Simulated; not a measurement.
# What HF and r²SCAN cost for C5H4FNS

C5H4FNS (SMILES C=Cc1sncc1F) has 12 atoms, and is taken here as neutral and with spin multiplicity 1. A run at the r²SCAN-D4/def2-SVP level (136 basis functions) finished in 2.1 s, on 4 threads of an Arm Neoverse V1.

Neighbour distances include: N–S 1.63 Å, C–S 1.73 Å, C–F 1.34 Å, C–N 1.31 Å. Single points, computed with an electronic-structure code. Each one ran with 4 threads of an Arm Neoverse V1.

| Method | Basis | Energy (hartree) | Wall time | Notes |
| --- | --- | --- | --- | --- |
| r²SCAN-D4 | def2-SVP (136 functions) | −745.08280 | 2.1 s | no search from other starts |
| HF | STO-3G (48 functions) | −734.23299 | 0.20 s |  |

No ratio is drawn from the two times, since the runs differ in settings.

The r²SCAN-D4/def2-SVP run was launched with `dft run input.yaml --threads 4 --pin off --max-ram 7830MiB --events-out events.jsonl --progress --plain --runs-dir runs`.

Each time is the wall time of a single run on a shared host, where other jobs can slow it. The times of the program are those of a development build of December 2026. Unless noted, its times include a search for a lower state from other starts. The results hold for the settings shown, and need not be converged.
